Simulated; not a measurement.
CH7BGeSi: results and run times by method

CH7BGeSi (SMILES B[Si](C)=[GeH2]) has 11 atoms, and is taken here as neutral and with spin multiplicity 1. A run at the r²SCAN-D4/def2-SVP level (113 basis functions) finished in 1.1 s, on 2 threads of an Intel Xeon 6975P-C (Granite Rapids).

Neighbour distances include: Ge–Si 2.39 Å, Si–C 1.92 Å, B–Si 1.91 Å, Ge–H 1.60 to 1.61 Å. Single points, run with an electronic-structure code. Hardware for each run: 2 threads of an Intel Xeon 6975P-C (Granite Rapids).

Method     Basis                     Energy (hartree)  HOMO–LUMO gap (eV)  Wall time  Notes
r²SCAN-D4  def2-SVP (113 functions)  −2433.08643       2.16                1.1 s      no search from other starts
HF         STO-3G (44 functions)     −2403.08496       –                   0.16 s

No ratio is drawn from the two times, since the runs differ in settings.

The r²SCAN-D4/def2-SVP run was launched with:
    dft run input.yaml --threads 2 --pin off --max-ram 4350MiB --events-out events.jsonl --progress --plain --runs-dir runs

Times are wall-clock times, each measured once on a shared host, where other jobs can slow it. The times of the program are those of a development build of December 2026. Unless noted, its times include a search for a lower state from other starts. The results hold for the settings shown, and need not be converged.
